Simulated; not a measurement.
# What PBE and B3LYP cost for AlGe23H32

AlGe23H32 has 56 atoms, and is taken here with a charge of −1 and with spin multiplicity 1. A run at the B3LYP-D4/def2-SVP level (914 basis functions) took 21 s, on one NVIDIA H100 GPU and 11 threads of an AMD EPYC 7R13 (Zen 3), building on an earlier run.

Neighbour distances: Ge–Ge 2.45 to 2.50 Å, Al–Ge 2.47 to 2.55 Å, Ge–H 1.56 to 1.57 Å. Single points, run with an electronic-structure code. Settings: def2-SVP (914 functions); no search from other starts; density fitting. Each one ran with one NVIDIA H100 GPU and 11 threads of an AMD EPYC 7R13 (Zen 3).
- PBE-D4 (started from an earlier run): 20 s; energy −48020.04473 hartree, HOMO–LUMO gap 2.61 eV
- B3LYP-D4 (started from an earlier run): 21 s; energy −48028.56497 hartree, HOMO–LUMO gap 3.81 eV
- PBE0-D4: 20 s; energy −48021.36858 hartree, HOMO–LUMO gap 4.09 eV

No ratio to PBE-D4 is drawn for B3LYP-D4 or PBE0-D4, because of different settings or a start from an earlier run.

The B3LYP-D4 run was launched with `dft run in.yaml --threads 11 --pin off --events-out ev --progress --plain --max-ram 174080MiB --backend cuda --devices 0, --max-vram 75GiB`.

Times are wall-clock times, each measured once on a host shared with other jobs, which makes it rough. The times of the program are those of a development build of December 2026. Results belong to these settings; their convergence is not shown here.
